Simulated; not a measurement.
# The cost of calculations on C3H6OS2

C3H6OS2 (SMILES CC1OC(S)S1) has 12 atoms, and is taken here as neutral and with spin multiplicity 1. A run at the CCSD(T)/def2-TZVPP level (292 basis functions) finished in 4.4 s, on one NVIDIA H100 GPU and 2 threads of an AMD EPYC 7R13 (Zen 3).

Neighbour distances include: C–S 1.79 to 1.83 Å, C–O 1.41 to 1.43 Å, C–C 1.50 Å, S–H 1.34 Å. Single points, computed with an electronic-structure code. Each one ran with one NVIDIA H100 GPU and 2 threads of an AMD EPYC 7R13 (Zen 3).

| Method | Basis | Energy (hartree) | Correlation energy (hartree) | HOMO–LUMO gap (eV) | Dipole (D) | Wall time | Notes |
| --- | --- | --- | --- | --- | --- | --- | --- |
| PBE-D4 | def2-TZVPP (292 functions) | −989.04168 | – | 3.87 | 1.67 | 2.1 s | also forces |
| r²SCAN-D4 | def2-TZVPP (292 functions) | −989.44457 | – | 4.28 | 1.76 | 2.4 s | also forces |
| PBE0-D4 | def2-TZVPP (292 functions) | −989.11668 | – | 6.10 | – | 1.9 s |  |
| ωB97M-V | def2-TZVPP (292 functions) | −989.48446 | – | 10.37 | 1.68 | 3.2 s | also forces |
| ωB97X-V | def2-TZVPP (292 functions) | −989.42804 | – | 10.69 | – | 2.8 s |  |
| B2PLYP | def2-TZVPP (292 functions) | −989.19034 | – | – | – | 2.5 s | 14 frozen orbitals |
| MP2 | def2-QZVPP (548 functions) | −988.28128 | −1.17267 | – | – | 3.6 s | 14 frozen orbitals |
| CCSD(T) | def2-TZVPP (292 functions) | −988.27222 | −1.19486 | – | – | 4.4 s | 14 frozen orbitals |

No ratio to PBE-D4/def2-TZVPP is drawn for the higher levels, because of different settings or a GPU on a shared host.

The CCSD(T)/def2-TZVPP run was launched with `dft run in.yaml --threads 2 --pin off --events-out ev --progress --plain --max-ram 20480MiB --backend cuda --devices 0, --max-vram 18GiB`.

Each time is the wall time of a single run on a shared host, where other jobs can slow it. Other jobs may have used the GPU too. The times of the program are those of a development build of December 2026. Unless noted, its times include a search for a lower state from other starts. The results hold for the settings shown, and need not be converged.
